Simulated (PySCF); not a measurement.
# Timings for C2H9AsSi2: HCTH407 and PBE0

C2H9AsSi2 (SMILES C=C[SiH2][AsH][SiH3]) has 14 atoms, and is taken here as neutral and with spin multiplicity 1. An NMR calculation at the PBE0/pcSseg-1 level (168 basis functions) finished in 56 s in PySCF, on 1 thread of an Intel Xeon at 2.5 GHz. Every run below took under a minute.

Neighbour distances include: Si–As 2.32 Å, Si–C 1.89 Å, C–C 1.32 Å, As–H 1.50 Å. NMR calculation with field gradients, computed with PySCF 2.14.0 (with in-house routines). Settings: pcSseg-1 (168 functions); density fitting. HCTH407 took 30 s on 1 thread of an Arm Neoverse V1. Result: mean C shielding 48.8 ppm, mean H shielding 26.99 ppm, HOMO–LUMO gap 5.06 eV.

Another geometry was used too. Neighbour distances include: Si–As 2.32 to 2.37 Å, Si–C 1.94 Å, C–C 1.34 Å, As–H 1.46 Å. The geometry need not be a minimum. NMR calculation, run with PySCF 2.14.0 (with in-house routines). Settings: pcSseg-1 (168 functions); density fitting. PBE0 took 56 s on 1 thread of an Intel Xeon at 2.5 GHz. Result: mean C shielding 36.6 ppm, mean H shielding 26.92 ppm, HOMO–LUMO gap 6.59 eV.

Each time is the wall time of a single run on a host shared with other jobs, which makes it rough. Results belong to these settings; their convergence is not shown here.
